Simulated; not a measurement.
# The cost of calculations on ZnGaSiPH4

ZnGaSiPH4 has 8 atoms, and is taken here with a charge of +1 and with spin multiplicity 2. A run at the CAM-B3LYP/6-31G* level (110 basis functions) took 21 s, on 4 threads of an Arm Neoverse V2. Every run below took under a minute.

Neighbour distances include: Zn–Ga 2.83 Å, Ga–P 2.33 Å, Ga–Si 2.48 Å, Zn–P 2.31 Å. Single points with forces, computed with an electronic-structure code. Each run used 4 threads of an Arm Neoverse V2.
- LDA (aug-pcseg-2, 332 functions; unrestricted; density fitting): 7.5 s; energy −4328.99072 hartree
- CAM-B3LYP (6-31G*, 110 functions; restricted open-shell): 21 s; energy −4336.78036 hartree

No cost ratio is given, since the runs differ in settings.

The CAM-B3LYP/6-31G* run was launched with `dft run in.yaml --threads 4 --pin off --events-out ev --progress --plain --max-ram 10444MiB`.

Each time is the wall time of a single run on a shared host, where other jobs can slow it. The times of the program are those of a development build of December 2026. Unless noted, its times include a search for a lower state from other starts. Results belong to these settings; their convergence is not shown here.
